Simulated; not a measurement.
# How long does HSE06 take for Si48C49?

The system is a supercell of composition Si48C49. A run at the HSE06 level (97 atoms, 1×1×1 shifted k mesh) took 11 s, on one NVIDIA H100 GPU and 4 threads of an AMD EPYC 7R13 (Zen 3), building on an earlier run.

Cell: 97 atoms, edges of 10.718, 10.718 and 10.129 Å, angles of 90°, 90° and 120°, 10.39 Å³ per atom. Single points with forces, run with an electronic-structure code. Settings: a 1×1×1 shifted k mesh; no spin polarisation. Each run used one NVIDIA H100 GPU and 4 threads of an AMD EPYC 7R13 (Zen 3).
- PBE (plane waves to 420 eV with PAW (an earlier set); started from an earlier run): 1.8 s; gap 0.81 eV, largest force 0.014 eV/Å
- r²SCAN (plane waves to 500 eV with PAW (an earlier set)): 2.1 s; gap 1.06 eV, largest force 0.292 eV/Å
- HSE06 (plane waves to 420 eV with PAW (an earlier set); started from an earlier run; also populations and analysis of states): 11 s; gap 1.80 eV, largest force 0.320 eV/Å

No ratio to PBE is drawn for r²SCAN or HSE06, since the runs differ in settings. From PBE to HSE06 the gap goes from 0.81 to 1.80 eV.

Each time is the wall time of a single run on a shared host, where other jobs can slow it. Other jobs may have used the GPU too. The program was a development build of December 2026, and later builds may differ in speed. Gaps lie between the cell's highest filled and lowest empty level on the k mesh. The results hold for the settings shown, and need not be converged.
